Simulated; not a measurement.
# Timings for CH6AlNSi: PBEsol, CCSD(T) and more

CH6AlNSi (SMILES [SiH3][CH]1[NH][AlH]1) has 10 atoms, and is taken here as neutral and with spin multiplicity 1. A run at the CCSD(T)/def2-TZVPP level (230 basis functions) took 54 s, on 2 threads of an Intel Xeon at 2.6 GHz. Every run below took under a minute.

Neighbour distances include: Si–C 1.85 Å, Al–N 1.72 Å, Al–C 1.93 Å, C–N 1.52 Å. Single points, run with an electronic-structure code. Each one ran with 2 threads of an Intel Xeon at 2.6 GHz.

| Method | Basis | Energy (hartree) | Correlation energy (hartree) | HOMO–LUMO gap (eV) | Dipole (D) | Wall time | Notes |
| --- | --- | --- | --- | --- | --- | --- | --- |
| PBEsol-D3(BJ)-ATM | def2-TZVPP (230 functions) | −626.56313 | – | – | – | 2.3 s |  |
| revPBE-D4 | def2-TZVPP (230 functions) | −628.27033 | – | 3.53 | – | 2.4 s |  |
| B97M-V | def2-TZVPP (230 functions) | −628.25349 | – | 3.89 | – | 8.0 s |  |
| r²SCAN-D4 | def2-TZVPP (230 functions) | −628.28211 | – | 3.99 | 1.87 | 4.8 s | also forces |
| HSE06-D4 | def2-TZVPP (230 functions) | −628.02547 | – | 4.67 | – | 3.5 s |  |
| PBE0-D4 | def2-TZVPP (230 functions) | −628.04399 | – | 5.44 | – | 3.1 s |  |
| ωB97X-V | def2-TZVPP (230 functions) | −628.27594 | – | 9.65 | – | 8.5 s |  |
| PBE-QIDH | def2-TZVPP (230 functions) | −627.84959 | – | – | – | 6.0 s | 12 frozen orbitals |
| MP2 | def2-QZVPP (434 functions) | −627.30415 | −0.62418 | – | – | 21 s | 12 frozen orbitals |
| RPA@PBE | def2-TZVPP (230 functions) | −627.62293 | −1.01702 | – | – | 6.0 s | 12 frozen orbitals |
| CCSD(T) | def2-TZVPP (230 functions) | −627.30999 | −0.65097 | – | – | 54 s | 12 frozen orbitals |

With matching settings and hardware, PBE-QIDH/def2-TZVPP took about 2.6 times as long as PBEsol-D3(BJ)-ATM/def2-TZVPP, RPA@PBE/def2-TZVPP about 2.6 times and CCSD(T)/def2-TZVPP about 23 times. No ratio to PBEsol-D3(BJ)-ATM/def2-TZVPP is drawn for r²SCAN-D4/def2-TZVPP or MP2/def2-QZVPP, since the runs differ in settings.

The CCSD(T)/def2-TZVPP run was launched with `dft run in.yaml --threads 2 --pin off --events-out ev --progress --plain --max-ram 4352MiB`.

Each time is the wall time of a single run on a host shared with other jobs, which makes it rough. The times of the program are those of a development build of December 2026. Unless noted, its times include a search for a lower state from other starts. The results hold for the settings shown, and need not be converged.
